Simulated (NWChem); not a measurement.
Timings for C2H2BBr: HF and B3LYP

C2H2BBr (SMILES C#CBBr) has 6 atoms, and is taken here as neutral and with spin multiplicity 1. A run at the B3LYP/6-31G* level (78 basis functions) took 17 s in NWChem, on 1 thread of an AMD EPYC 9R45 (Zen 5). Every run below took under a minute.

Neighbour distances include: B–Br 1.87 Å, C–C 1.21 Å, B–C 1.50 Å, C–H 1.05 Å. Single points with forces, run with NWChem 7.3.0. Each one ran with 1 thread of an AMD EPYC 9R45 (Zen 5).

Method  Basis                  Energy (hartree)  HOMO–LUMO gap (eV)  Dipole (D)  Wall time
HF      3-21G (53 functions)   −2661.03624       12.40               1.86        2.9 s
B3LYP   6-31G* (78 functions)  −2676.10312       5.55                1.57        17 s

No cost ratio is given, since the runs differ in settings.

The B3LYP/6-31G* run was launched with:
    python run.py

Times are wall-clock times, each measured once on a shared host, where other jobs can slow it. The results hold for the settings shown, and need not be converged.
